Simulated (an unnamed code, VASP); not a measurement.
Timings for LiNbO3: PBEsol and r²SCAN

The system is a crystal of composition LiNbO3. A relaxation of cell and atoms at the r²SCAN+rVV10 level (10 atoms, 8×8×4 k mesh) finished in 58 s in the unnamed code, on 4 threads of an Arm Neoverse V1.

Starting cell: 10 atoms, space group Cmcm, edges of 5.026, 5.026 and 7.363 Å, angles of 90°, 90° and 145.5°, 10.54 Å³ per atom. Relaxation of cell and atoms, computed with the unnamed code. Settings: plane waves to 500 eV with PAW; an 8×8×4 k mesh; no spin polarisation. r²SCAN+rVV10 took 58 s on 4 threads of an Arm Neoverse V1. Result: relaxed volume 10.50 Å³/atom, gap 3.09 eV.

The cell is the same as at the start above. Single point with forces and stress, run with VASP 6.6.1. Settings: plane waves to 520 eV with PAW (Li_sv, Nb_sv, O); an 8×8×4 k mesh; no spin polarisation; PBEsol. Result: gap 2.66 eV, largest force 0.023 eV/Å.

The r²SCAN+rVV10 run was launched with:
    dft run input.yaml --threads 4 --pin off --max-ram 4608MiB --backend cpu --events-out ev --progress --plain --runs-dir out

Each time is the wall time of a single run on a shared host, where other jobs can slow it. The times of the unnamed code are those of a development build of December 2026. Gaps are read on the k mesh, which can miss the band edges. Results belong to these settings; their convergence is not shown here.
